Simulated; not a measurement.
# PtSb2N4: results and run times by method

The system is a crystal of composition PtSb2N4. A relaxation of cell and atoms at the r²SCAN+rVV10 level (7 atoms, 8×8×8 k mesh) finished in 2.4 min, on 4 threads of an Intel Xeon Platinum 8488C (Sapphire Rapids). Every run below took under ten minutes.

Starting cell: 7 atoms, space group I-42m, edges of 6.277 Å, angles of 135.9°, 135.9° and 64.1°, 16.88 Å³ per atom. Relaxation of cell and atoms, computed with an electronic-structure code. Settings: plane waves to 500 eV with PAW; an 8×8×8 k mesh; no spin polarisation. r²SCAN+rVV10 took 2.4 min on 4 threads of an Intel Xeon Platinum 8488C (Sapphire Rapids). Result: relaxed volume 16.55 Å³/atom, no gap.

Starting cell: 7 atoms, space group P1, edges of 6.304, 6.239 and 6.249 Å, angles of 136.2°, 136.4° and 63.6°, 16.55 Å³ per atom. Relaxation of cell and atoms, run with an electronic-structure code. Further output: fields on a grid. Settings: plane waves to 420 eV with PAW; a 6×6×6 k mesh; no spin polarisation. PBEsol took 8.5 min on 4 threads of an Intel Xeon Platinum 8488C (Sapphire Rapids). Result: relaxed volume 13.84 Å³/atom, no gap.

The r²SCAN+rVV10 run was launched with `dft run input.yaml --threads 4 --pin off --max-ram 4608MiB --backend cpu --events-out ev --progress --plain --runs-dir out`.

Each time is the wall time of a single run on a shared host, where other jobs can slow it. The program was a development build of December 2026, and later builds may differ in speed. The results hold for the settings shown, and need not be converged.
